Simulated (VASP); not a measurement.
# RaSe: results and run times by method

The system is a crystal of composition RaSe. A run at the HSE06 level (4 atoms, 4×4×4 k mesh) finished in 2.4 h in VASP, with 1 MPI rank on an AMD EPYC (Zen 5).

Cell: 4 atoms, space group Cmcm, edges of 6.858, 6.858 and 5.228 Å, angles of 90°, 90° and 142.4°, 37.49 Å³ per atom. Single points with forces and stress, run with VASP 6.6.1. Settings: no spin polarisation.

| Method | Basis | k mesh | Gap (eV) | Pressure (GPa) | Largest force (eV/Å) | Wall time | Hardware |
| --- | --- | --- | --- | --- | --- | --- | --- |
| PBE | PAW (Ra_sv, Se), 500 eV | 6×6×4 | 2.11 | 0.0 | 0.002 | 3.1 min | 1 MPI rank, AMD EPYC (Zen 5) |
| r²SCAN | PAW (Ra_sv, Se), 550 eV | 6×6×4 | 2.49 | −0.2 | 0.046 | 11 min | 1 MPI rank, Intel Xeon |
| HSE06 | PAW (Ra_sv, Se), 400 eV | 4×4×4 | 2.94 | −0.7 | 0.011 | 2.4 h | 1 MPI rank, AMD EPYC (Zen 5) |

No ratio to PBE is drawn for r²SCAN or HSE06, since the runs differ in hardware or settings. The times of r²SCAN and HSE06 include a first step with PBE, which took 4.1 min and 79 s.

Each step of the HSE06 run was launched with `mpirun -np 1 vasp_std > vasp.out`.

Times are wall-clock times, each measured once on a host shared with other jobs, which makes it rough. Gaps are read on the k mesh, which can miss the band edges. The results hold for the settings shown, and need not be converged.
